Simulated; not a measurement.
# InSi95C96 at 2 levels of theory: results, times and hardware

The system is a supercell of composition InSi95C96 with a charge of −1 per cell. A run at the HSE06 level (192 atoms, 1×1×1 shifted k mesh) finished in 2.1 min, on one NVIDIA GB300 GPU and 8 threads of an Arm Neoverse V2. Every run below took under five minutes.

Cell: 192 atoms, edges of 12.312, 15.994 and 10.076 Å, angles of 90°, 10.33 Å³ per atom. Single point with forces, populations and analysis of states, computed with an electronic-structure code. Settings: plane waves to 420 eV with PAW; a 1×1×1 shifted k mesh; no spin polarisation; symmetry off. HSE06 took 2.1 min on one NVIDIA GB300 GPU and 8 threads of an Arm Neoverse V2. Result: gap 3.41 eV, largest force 0.082 eV/Å.

Starting cell: 192 atoms, edges of 12.312, 15.994 and 10.076 Å, angles of 90°, 10.33 Å³ per atom. Its atoms' positions may differ from those above. Relaxation of the atoms, computed with an electronic-structure code. Further output: populations. Settings: plane waves to 420 eV with PAW; a 1×1×1 shifted k mesh; no spin polarisation; symmetry off. PBEsol took 15 s on one NVIDIA GB300 GPU and 8 threads of an Arm Neoverse V2. Result: gap 2.39 eV.

The HSE06 run was launched with `dft run in.yaml --threads 8 --pin off --max-ram 118750MiB --runs-dir r --events-out ev --progress --plain --backend cuda --devices 0,`.

Each time is the wall time of a single run on a shared host, where other jobs can slow it. Other jobs may have used the GPU too. The times of the program are those of a development build of December 2026. Gaps lie between the cell's highest filled and lowest empty level on the k mesh. Results belong to these settings; their convergence is not shown here.
